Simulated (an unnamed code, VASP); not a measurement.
# The cost of calculations on Mo3Si

The system is a crystal of composition Mo3Si. A run at the HSE06 level (8 atoms, 4×4×4 k mesh) finished in 20 s in the unnamed code, on 8 threads of an AMD EPYC 7R13 (Zen 3).

Cell: 8 atoms, space group Pm-3n, edges of 4.862 Å, angles of 90°, 14.36 Å³ per atom. Single points with forces and stress, run with the unnamed code. Settings: no spin polarisation.

| Method | Basis | k mesh | Gap (eV) | Pressure (GPa) | Wall time | Hardware |
| --- | --- | --- | --- | --- | --- | --- |
| PBEsol | PAW (an earlier set), 420 eV | 12×12×12 | none | −0.1 | 8.6 s | 4 threads, Arm Neoverse V1 |
| r²SCAN | PAW (an earlier set), 500 eV | 8×8×8 | none | 4.0 | 7.5 s | 4 threads, Arm Neoverse V1 |
| HSE06 | PAW (an earlier set), 420 eV | 4×4×4 | none | 0.9 | 20 s | 8 threads, AMD EPYC 7R13 (Zen 3) |

No ratio to PBEsol is drawn for r²SCAN or HSE06, since the runs differ in hardware or settings.

Starting cell: 8 atoms, space group Pm-3n, edges of 4.889 Å, angles of 90°, 14.61 Å³ per atom. Relaxations of cell and atoms, run with VASP 6.6.1. Settings: plane waves to 600 eV with PAW (Mo_sv, Si); an 8×8×8 k mesh; no spin polarisation.

| Method | Relaxed volume (Å³/atom) | Gap (eV) |
| --- | --- | --- |
| PBE | 14.79 | none |
| r²SCAN | 14.62 | none |

The cell relaxes to 14.62 Å³ per atom with r²SCAN, against 14.79 with PBE.

The HSE06 run was launched with `dft run input.yaml --threads 8 --pin off --max-ram 22528MiB --backend cpu --events-out ev --progress --plain --runs-dir out`.

Times are wall-clock times, each measured once on a shared host, where other jobs can slow it. The times of the unnamed code are those of a development build of December 2026. The results hold for the settings shown, and need not be converged.
